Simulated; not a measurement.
# Zn3Se2S: results and run times by method

The system is a crystal of composition Zn3Se2S. A run at the r²SCAN level (6 atoms, 12×12×4 k mesh) took 20 s, on 4 threads of an Arm Neoverse V2, building on an earlier run. Every run below took under a minute.

Cell: 6 atoms, space group P3m1, edges of 3.986, 3.986 and 9.766 Å, angles of 90°, 90° and 120°, 22.39 Å³ per atom. Single points, computed with an electronic-structure code. Settings: no spin polarisation. Each one ran with 4 threads of an Arm Neoverse V2.
- PBE (plane waves to 420 eV with PAW; 6×6×2 mesh; also forces and stress): 2.0 s; gap 1.26 eV, pressure 0.0 GPa, largest force 0.009 eV/Å
- r²SCAN (plane waves to 500 eV with PAW; 12×12×4 mesh; started from an earlier run; also analysis of states): 20 s; gap 1.81 eV

No ratio is drawn from the two times, since the runs differ in settings.

The r²SCAN run was launched with `dft run input.yaml --threads 4 --pin off --max-ram 8192MiB --backend cpu --events-out ev --progress --plain --runs-dir out`.

Times are wall-clock times, each measured once on a host shared with other jobs, which makes it rough. The program was a development build of December 2026, and later builds may differ in speed. Gaps are read on the k mesh, which can miss the band edges. Results belong to these settings; their convergence is not shown here.
